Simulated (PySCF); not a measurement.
Timings for C13H12: PBE and PBE0

C13H12 (SMILES Cc1ccc2cccc3c2c1CC3) has 25 atoms, and is taken here as neutral and with spin multiplicity 1. An NMR calculation at the PBE0/pcSseg-1 level (281 basis functions) needed 1.7 min in PySCF, on 2 threads of an Intel Xeon at 2.7 GHz.

Neighbour distances: C–C 1.38 to 1.56 Å, C–H 1.09 to 1.10 Å. NMR calculations, computed with PySCF 2.14.0 (with in-house routines). Settings: pcSseg-1 (281 functions); density fitting. Each one ran with 2 threads of an Intel Xeon at 2.7 GHz.

Method  Mean C shielding (ppm)  Mean H shielding (ppm)  HOMO–LUMO gap (eV)  Wall time  Notes
PBE     70.4                    26.39                   3.27                95 s
PBE0    73.4                    26.40                   4.92                1.7 min    also field gradients, a triplet excitation and fields on a grid

No cost ratio is given, since the runs differ in settings.

Each time is the wall time of a single run on a host shared with other jobs, which makes it rough. Results belong to these settings; their convergence is not shown here.
